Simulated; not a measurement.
# The cost of calculations on H3OBr

The system is a crystal of composition H3OBr. A run at the HSE06 level (5 atoms, 4×4×4 k mesh) needed 31 s, on 4 threads of an Arm Neoverse V1. Every run below took under five minutes.

Cell: 5 atoms, space group R3m, edges of 4.089 Å, angles of 103.8°, 103.8° and 76.2°, 12.65 Å³ per atom. Single points with forces, stress and bands on a path, run with an electronic-structure code. Settings: no spin polarisation. Each one ran with 4 threads of an Arm Neoverse V1.

| Method | Basis | k mesh | Gap (eV) | Pressure (GPa) | Largest force (eV/Å) | Wall time |
| --- | --- | --- | --- | --- | --- | --- |
| PBE | PAW, 420 eV | 6×6×6 | 4.41 | 2.5 | 0.401 | 3.2 s |
| r²SCAN | PAW, 500 eV | 6×6×6 | 5.00 | 0.5 | 0.031 | 5.6 s |
| HSE06 | PAW, 420 eV | 4×4×4 | 5.67 | 0.7 | 0.254 | 31 s |
| PBE0 | PAW, 420 eV | 4×4×4 | 6.39 | 0.7 | 0.263 | 29 s |

No ratio to PBE is drawn for r²SCAN, HSE06 or PBE0, since the runs differ in settings.

Starting cell: 5 atoms, edges of 4.290, 4.290 and 4.304 Å, angles of 108.9°, 108.9° and 71°, 13.74 Å³ per atom. Relaxations of cell and atoms, run with an electronic-structure code. Settings: a 6×6×6 k mesh; no spin polarisation. Each run used 4 threads of an Arm Neoverse V1.

| Method | Basis | Relaxed volume (Å³/atom) | Gap (eV) | Wall time | Notes |
| --- | --- | --- | --- | --- | --- |
| PBE-D4 | PAW, 420 eV | 13.83 | 4.56 | 18 s | also fields on a grid |
| r²SCAN+rVV10 | PAW, 500 eV | 12.65 | 4.91 | 63 s |  |

No cost ratio is given, since the runs differ in settings.

The HSE06 run was launched with `dft run input.yaml --threads 4 --pin off --max-ram 5529MiB --backend cpu --events-out ev --progress --plain --runs-dir out`.

Times are wall-clock times, each measured once on a host shared with other jobs, which makes it rough. The program was a development build of December 2026, and later builds may differ in speed. Gaps are read on the k mesh, which can miss the band edges. The results hold for the settings shown, and need not be converged.
